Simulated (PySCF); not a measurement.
# Timings for C7H7NO: KT2 and PBE0

C7H7NO (SMILES C#CCC#CCC(N)=O) has 16 atoms, and is taken here as neutral and with spin multiplicity 1. An NMR calculation at the PBE0/pcSseg-1 level (188 basis functions) needed 26 s in PySCF, on 1 thread of an Arm Neoverse V1. Every run below took under a minute.

Neighbour distances include: C–O 1.21 Å, C–N 1.35 Å, C–C 1.20 to 1.53 Å, N–H 1.01 Å. NMR calculations, computed with PySCF 2.14.0 (with in-house routines). Settings: pcSseg-1 (188 functions); density fitting. Hardware for each run: 1 thread of an Arm Neoverse V1.

| Method | Mean C shielding (ppm) | Mean H shielding (ppm) | HOMO–LUMO gap (eV) | Wall time | Notes |
| --- | --- | --- | --- | --- | --- |
| KT2 | 114.5 | 27.72 | 5.40 | 20 s | continuum solvent, benzene |
| PBE0 | 110.2 | 28.07 | 7.62 | 26 s | also field gradients |

No cost ratio is given, since the runs differ in settings.

Times are wall-clock times, each measured once on a shared host, where other jobs can slow it. Results belong to these settings; their convergence is not shown here.
